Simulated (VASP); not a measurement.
# Co14Si: results and run times by method

The system is a supercell of composition Co14Si. A run at the r²SCAN level (15 atoms, 4×4×2 k mesh) took 79 min in VASP, with 1 MPI rank on an Intel Xeon.

Cell: 15 atoms, edges of 4.985, 4.985 and 8.065 Å, angles of 90°, 90° and 120°, 11.57 Å³ per atom. Single points with forces, stress and populations, run with VASP 6.6.1. Settings: a 4×4×2 k mesh; spin-polarised. Each run used 1 MPI rank on an Intel Xeon.
- LDA (plane waves to 520 eV with PAW (Co, Si)): 32 min; no gap, pressure −20.8 GPa, largest force 0.202 eV/Å, net moment 20.55 μB
- PBEsol (plane waves to 520 eV with PAW (Co, Si)): 22 min; no gap, pressure −13.3 GPa, largest force 0.103 eV/Å, net moment 21.52 μB
- r²SCAN (plane waves to 580 eV with PAW (Co, Si)): 79 min; no gap, pressure −6.3 GPa, largest force 0.416 eV/Å, net moment 24.85 μB

No ratio to LDA is drawn for r²SCAN, since the runs differ in settings. The time of r²SCAN includes a first step with PBE, which took 24 min.

Each step of the r²SCAN run was launched with `mpirun -np 1 vasp_std > vasp.out`.

Times are wall-clock times, each measured once on a host shared with other jobs, which makes it rough. The results hold for the settings shown, and need not be converged.
